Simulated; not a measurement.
# MgBH2S at 2 levels of theory: results, times and hardware

MgBH2S (SMILES B[S][Mg]) has 5 atoms, and is taken here as neutral and with spin multiplicity 2. A run at the r²SCAN-D4/def2-SVP level (60 basis functions) took 2.8 s, on 1 thread of an Arm Neoverse V1.

Neighbour distances: Mg–S 2.42 Å, B–S 1.73 Å, B–H 1.17 to 1.20 Å. Single points, run with an electronic-structure code. Settings: unrestricted. Each run used 1 thread of an Arm Neoverse V1.
- r²SCAN-D4 (def2-SVP, 60 functions; no search from other starts): 2.8 s; energy −624.05845 hartree
- HF (STO-3G, 25 functions): 0.18 s; energy −615.81721 hartree

No ratio is drawn from the two times, since the runs differ in settings.

The r²SCAN-D4/def2-SVP run was launched with `dft run input.yaml --threads 1 --pin off --max-ram 2610MiB --events-out events.jsonl --progress --plain --runs-dir runs`.

Times are wall-clock times, each measured once on a shared host, where other jobs can slow it. The program was a development build of December 2026, and later builds may differ in speed. Unless noted, its times include a search for a lower state from other starts. The results hold for the settings shown, and need not be converged.
